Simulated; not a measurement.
How long does CCSD(T) take for C2H3BClI?

C2H3BClI has 8 atoms, and is taken here as neutral and with spin multiplicity 1. A run at the CCSD(T)/def2-TZVPP level (227 basis functions) needed 76 s, on 4 threads of an Intel Xeon Platinum 8581C (Emerald Rapids).

Neighbour distances include: C–I 2.15 Å, B–I 2.58 Å, C–Cl 1.77 Å, C–C 1.51 Å. Single points, run with an electronic-structure code. Settings: core potential. Hardware for each run: 4 threads of an Intel Xeon Platinum 8581C (Emerald Rapids).

Method     Basis                       Energy (hartree)  Correlation energy (hartree)  HOMO–LUMO gap (eV)  Dipole (D)  Wall time  Notes
BLYP-D4    def2-TZVPP (227 functions)  −860.66702        –                             3.56                –           1.3 s
revPBE-D4  def2-TZVPP (227 functions)  −860.71461        –                             3.57                –           1.2 s
B97M-V     def2-TZVPP (227 functions)  −860.64127        –                             4.17                –           4.2 s
r²SCAN-D4  def2-TZVPP (227 functions)  −860.78392        –                             4.02                1.61        2.6 s      also forces
BHLYP-D4   def2-TZVPP (227 functions)  −860.65404        –                             7.75                –           2.7 s
HSE06-D4   def2-TZVPP (227 functions)  −860.48460        –                             4.90                –           2.2 s
PBE0-D4    def2-TZVPP (227 functions)  −860.50050        –                             5.67                –           1.9 s
B2PLYP     def2-TZVPP (227 functions)  −860.36291        –                             –                   –           3.6 s      12 frozen orbitals
MP2        def2-QZVPP (413 functions)  −859.65063        −1.33487                      –                   –           22 s       12 frozen orbitals
RPA@PBE    def2-TZVPP (227 functions)  −859.87400        −1.62980                      –                   –           7.0 s      12 frozen orbitals
CCSD(T)    def2-TZVPP (227 functions)  −859.45791        −1.16072                      –                   –           76 s       12 frozen orbitals

At the same numerical settings on the same kind of machine, B2PLYP/def2-TZVPP took about 2.8 times as long as BLYP-D4/def2-TZVPP, RPA@PBE/def2-TZVPP about 5.4 times and CCSD(T)/def2-TZVPP about 58 times. No ratio to BLYP-D4/def2-TZVPP is drawn for r²SCAN-D4/def2-TZVPP or MP2/def2-QZVPP, since the runs differ in settings.

The CCSD(T)/def2-TZVPP run was launched with:
    dft run in.yaml --threads 4 --pin off --events-out ev --progress --plain --max-ram 10444MiB

Times are wall-clock times, each measured once on a host shared with other jobs, which makes it rough. The times of the program are those of a development build of December 2026. Unless noted, its times include a search for a lower state from other starts. Results belong to these settings; their convergence is not shown here.
